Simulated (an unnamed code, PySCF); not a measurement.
How long does CCSD(T) take for C5H5Cl?

C5H5Cl (SMILES ClC1=CCC=C1) has 11 atoms, and is taken here as neutral and with spin multiplicity 1. A run at the CCSD(T)/def2-SVP level (113 basis functions) finished in 13 s in the unnamed code, on 2 threads of an Intel Xeon at 2.7 GHz.

Neighbour distances: C–Cl 1.73 Å, C–C 1.35 to 1.51 Å, C–H 1.09 to 1.11 Å. Single points, run with the unnamed code. Each one ran with 2 threads of an Intel Xeon at 2.7 GHz.

Method   Basis                       Energy (hartree)  Correlation energy (hartree)  HOMO–LUMO gap (eV)  Dipole (D)  Wall time  Notes
PBE0     def2-SVPD (167 functions)   −653.05293        –                             5.70                2.22        4.8 s      also forces
MP2      def2-TZVPP (267 functions)  −652.77824        −0.98728                      –                   –           9.3 s      10 frozen orbitals
CCSD(T)  def2-SVP (113 functions)    −652.29544        −0.87478                      –                   –           13 s       10 frozen orbitals

No ratio to PBE0/def2-SVPD is drawn for MP2/def2-TZVPP or CCSD(T)/def2-SVP, since the runs differ in settings.

Another geometry was used too. Neighbour distances: C–Cl 1.71 Å, C–C 1.34 to 1.49 Å, C–H 1.07 to 1.09 Å. NMR calculations with field gradients, run with PySCF 2.14.0 (with in-house routines). Settings: density fitting. Each run used 1 thread of an AMD EPYC 9R14 (Zen 4).

Method     Basis                        Mean C shielding (ppm)  Mean H shielding (ppm)  HOMO–LUMO gap (eV)  Notes
B97-D      6-31G* (98 functions)        85.2                    27.75                   3.83                also a triplet excitation
BHandHLYP  Sadlej pVTZ (197 functions)  77.0                    26.72                   7.57

Neighbour distances: C–Cl 1.71 Å, C–C 1.34 to 1.49 Å, C–H 1.07 to 1.09 Å. Single point, run with the unnamed code. Settings: def2-SVP (113 functions); no search from other starts. r²SCAN-D4 took 2.0 s on 2 threads of an Intel Xeon at 2.7 GHz. Result: energy −653.27069 hartree.

The CCSD(T)/def2-SVP run was launched with:
    dft run input.yaml --threads 2 --pin off --max-ram 4350MiB --events-out events.jsonl --progress --plain --runs-dir runs

Times are wall-clock times, each measured once on a shared host, where other jobs can slow it. The times of the unnamed code are those of a development build of December 2026. Unless noted, its times include a search for a lower state from other starts. The results hold for the settings shown, and need not be converged.
